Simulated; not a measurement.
# Timings for C4H11InO2S: RPBE and MP2

C4H11InO2S (SMILES C[O][In]([SH])[O]C(C)C) has 19 atoms, and is taken here as neutral and with spin multiplicity 3, which need not be its ground state. A run at the MP2/def2-TZVPD level (429 basis functions) took 58 s, on one NVIDIA H100 GPU and 2 threads of an AMD EPYC 7R13 (Zen 3). Every run below took under a minute.

Neighbour distances include: In–S 2.36 Å, In–O 1.97 to 1.98 Å, C–O 1.41 Å, C–C 1.52 Å. Single point, computed with an electronic-structure code. Settings: def2-TZVPD (429 functions); unrestricted; core potential. MP2 (15 frozen orbitals) took 58 s on one NVIDIA H100 GPU and 2 threads of an AMD EPYC 7R13 (Zen 3). Result: energy −895.95524 hartree, correlation energy −1.58273 hartree.

Another geometry was used too. Neighbour distances include: In–S 2.30 Å, In–O 1.90 to 1.97 Å, C–O 1.45 Å, C–C 1.50 to 1.60 Å. The geometry need not be a minimum. Single point, computed with an electronic-structure code. Settings: ANO-RCC-VTZP (436 functions); unrestricted. RPBE took 43 s on one NVIDIA H100 GPU and 2 threads of an AMD EPYC 7R13 (Zen 3). Result: energy −6589.80354 hartree.

The MP2/def2-TZVPD run was launched with `dft run in.yaml --threads 2 --pin off --events-out ev --progress --plain --max-ram 22528MiB --backend cuda --devices 0, --max-vram 18GiB`.

Times are wall-clock times, each measured once on a shared host, where other jobs can slow it. Other jobs may have used the GPU too. The times of the program are those of a development build of December 2026. Unless noted, its times include a search for a lower state from other starts. Results belong to these settings; their convergence is not shown here.
